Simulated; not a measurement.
# GeSi2H5 at 2 levels of theory: results, times and hardware

GeSi2H5 has 8 atoms, and is taken here with a charge of −1 and with spin multiplicity 3, which need not be its ground state. A run at the r²SCAN-D4/def2-SVPD level (126 basis functions) took 2.8 s, on 2 threads of an Intel Xeon 6975P-C (Granite Rapids). Every run below took under ten seconds.

Neighbour distances: Ge–Si 2.37 to 2.46 Å, Si–H 1.48 to 1.60 Å. No bond of normal length joins GeSi2H3, H and H, which come within 2.09 Å. Single points, run with an electronic-structure code. Settings: unrestricted. Each run used 2 threads of an Intel Xeon 6975P-C (Granite Rapids).

| Method | Basis | Energy (hartree) | Wall time | Notes |
| --- | --- | --- | --- | --- |
| r²SCAN-D4 | def2-SVPD (126 functions) | −2658.35284 | 2.8 s | no search from other starts |
| HF | STO-3G (41 functions) | −2625.39606 | 1.4 s |  |

No cost ratio is given, since the runs differ in settings. The highest filled level lies above zero in at least one run, where the extra charge is then held only by the finite basis. ⟨S²⟩ of the unrestricted determinant reaches 2.65, against 2.00 for a pure spin state.

The r²SCAN-D4/def2-SVPD run was launched with `dft run input.yaml --threads 2 --pin off --max-ram 4350MiB --events-out events.jsonl --progress --plain --runs-dir runs`.

Times are wall-clock times, each measured once on a host shared with other jobs, which makes it rough. The program was a development build of December 2026, and later builds may differ in speed. Unless noted, its times include a search for a lower state from other starts. Results belong to these settings; their convergence is not shown here.
